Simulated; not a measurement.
B5N3H8 at 3 levels of theory: results, times and hardware

B5N3H8 (SMILES BB1NBN(B)BN1) has 16 atoms, and is taken here as neutral and with spin multiplicity 1. A run at the CCSD(T)/def2-SVP level (152 basis functions) needed 1.9 min, on 2 threads of an Intel Xeon at 2.5 GHz (Skylake/Cascade Lake). Every run below took under five minutes.

Neighbour distances: B–N 1.42 to 1.46 Å, B–B 1.70 Å, N–H 1.01 Å, B–H 1.21 Å. Single points, computed with an electronic-structure code. Each run used 2 threads of an Intel Xeon at 2.5 GHz (Skylake/Cascade Lake).

Method   Basis                       Energy (hartree)  Correlation energy (hartree)  Wall time  Notes
MP2      def2-TZVPP (360 functions)  −292.86675        −1.08715                      56 s       8 frozen orbitals
CCSD(T)  def2-SVP (152 functions)    −292.45015        −0.99082                      1.9 min    8 frozen orbitals

No cost ratio is given, since the runs differ in settings.

Another geometry was used too. Neighbour distances: B–N 1.41 to 1.44 Å, B–B 1.66 Å, N–H 1.01 Å, B–H 1.17 Å. Single point, computed with an electronic-structure code. Settings: def2-SVP (152 functions); no search from other starts. r²SCAN-D4 took 12 s on 2 threads of an Intel Xeon at 2.5 GHz (Skylake/Cascade Lake). Result: energy −293.13218 hartree, HOMO–LUMO gap 4.72 eV.

The CCSD(T)/def2-SVP run was launched with:
    dft run input.yaml --threads 2 --pin off --max-ram 5220MiB --events-out events.jsonl --progress --plain --runs-dir runs

Times are wall-clock times, each measured once on a host shared with other jobs, which makes it rough. The program was a development build of December 2026, and later builds may differ in speed. Unless noted, its times include a search for a lower state from other starts. Results belong to these settings; their convergence is not shown here.
